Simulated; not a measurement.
# Timings for C2H2BBr: PBE, CCSD(T) and more

C2H2BBr has 6 atoms, and is taken here as neutral and with spin multiplicity 1. A run at the CCSD(T)/def2-TZVPP level (169 basis functions) finished in 41 s, on 2 threads of an AMD EPYC 7B13 (Zen 3).

Neighbour distances: C–C 1.21 Å, B–C 1.53 Å, Br–H 1.42 Å, C–H 1.07 Å. No bond of normal length joins C2HB and HBr, which come within 3.51 Å. Single points, computed with an electronic-structure code. Settings: def2-TZVPP (169 functions). Each run used 2 threads of an AMD EPYC 7B13 (Zen 3).
- PBE-D4: 1.3 s; energy −2675.72811 hartree
- r²SCAN-D4: 2.9 s; energy −2676.17360 hartree
- B3LYP-D4: 2.0 s; energy −2676.30627 hartree
- PBE0-D4: 2.0 s; energy −2675.82462 hartree, HOMO–LUMO gap 3.86 eV
- ωB97M-V: 5.5 s; energy −2676.07831 hartree
- CCSD(T) (12 frozen orbitals): 41 s; energy −2674.57970 hartree, correlation energy −0.71491 hartree

With matching settings and hardware, r²SCAN-D4 took about 2.2 times as long as PBE-D4, ωB97M-V about 4.2 times and CCSD(T) about 32 times.

The CCSD(T) run was launched with `dft run in.yaml --threads 2 --pin off --events-out ev --progress --plain --max-ram 4352MiB`.

Times are wall-clock times, each measured once on a host shared with other jobs, which makes it rough. The program was a development build of December 2026, and later builds may differ in speed. Unless noted, its times include a search for a lower state from other starts. The results hold for the settings shown, and need not be converged.
